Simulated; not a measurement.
# How long does r²SCAN take for CH2GeOSn?

CH2GeOSn (SMILES [CH2]1[O+]2[Sn-]=[Ge]12) has 6 atoms, and is taken here as neutral and with spin multiplicity 1. A run at the r²SCAN-D4/def2-SVP level (96 basis functions) finished in 3.9 s, on 1 thread of an Arm Neoverse V1. Every run below took under ten seconds.

Neighbour distances include: Sn–Ge 2.58 Å, Sn–O 2.26 Å, Ge–O 2.07 Å, Ge–C 2.01 Å. Single points, computed with an electronic-structure code. Hardware for each run: 1 thread of an Arm Neoverse V1.
- r²SCAN-D4 (def2-SVP, 96 functions; no search from other starts; core potential): 3.9 s; energy −2405.46527 hartree
- HF (STO-3G, 57 functions): 1.5 s; energy −8127.36910 hartree

No cost ratio is given, since the runs differ in settings.

The r²SCAN-D4/def2-SVP run was launched with `dft run input.yaml --threads 1 --pin off --max-ram 2610MiB --events-out events.jsonl --progress --plain --runs-dir runs`.

Times are wall-clock times, each measured once on a host shared with other jobs, which makes it rough. The times of the program are those of a development build of December 2026. Unless noted, its times include a search for a lower state from other starts. Results belong to these settings; their convergence is not shown here.
